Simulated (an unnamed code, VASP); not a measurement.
GdSe: results and run times by method

The system is a crystal of composition GdSe. A run at the HSE06-D3(BJ) level (2 atoms, 6×6×6 k mesh) needed 42 s in the unnamed code, on 4 threads of an Arm Neoverse V1, building on an earlier run.

Cell: 2 atoms, space group Fm-3m, edges of 4.081 Å, angles of 60°, 24.03 Å³ per atom. Single points with forces and stress, run with the unnamed code. Settings: spin-polarised.

Method        Basis        k mesh  Gap (eV)  Pressure (GPa)  Net moment (μB)  Wall time  Hardware                                               Notes
PBE           PAW, 420 eV  8×8×8   none      3.3             6.75             2.6 s      2 threads, Intel Xeon Platinum 8559C (Emerald Rapids)
r²SCAN        PAW, 500 eV  6×6×6   none      2.2             7.08             20 s       2 threads, Arm Neoverse N1                             also populations
HSE06-D3(BJ)  PAW, 420 eV  6×6×6   none      −3.0            7.08             42 s       4 threads, Arm Neoverse V1                             started from an earlier run; also DOS and populations

No ratio to PBE is drawn for r²SCAN or HSE06-D3(BJ), since the runs differ in hardware and settings.

The cell is the same as above. Single points with populations, run with VASP 6.6.1. Settings: plane waves to 520 eV with PAW (Gd, Se); a 6×6×6 k mesh; spin-polarised.

Method  Gap (eV)  Pressure (GPa)  Net moment (μB)  Notes
PBE+U   none      3.0             6.96             U = 1 eV on Gd
r²SCAN  none      2.2             7.06
PBE0    none      1.2             7.02             also fields on a grid

Starting cell: 4 atoms, space group Fm-3m, edges of 4.117, 4.117 and 8.234 Å, angles of 60°, 24.67 Å³ per atom. Relaxation at fixed volume, computed with the unnamed code. Further output: populations. Settings: plane waves to 500 eV with PAW; a 10×10×5 k mesh; spin-polarised; started from an earlier run. r²SCAN took 66 s on 2 threads of an Intel Xeon Platinum 8488C (Sapphire Rapids). Result: no gap.

The HSE06-D3(BJ) run was launched with:
    dft run input.yaml --threads 4 --pin off --max-ram 6144MiB --backend cpu --events-out ev --progress --plain --runs-dir out

Times are wall-clock times, each measured once on a shared host, where other jobs can slow it. The unnamed code was a development build of December 2026, and later builds may differ in speed. With spin, its times can include a search for a lower state. The results hold for the settings shown, and need not be converged.
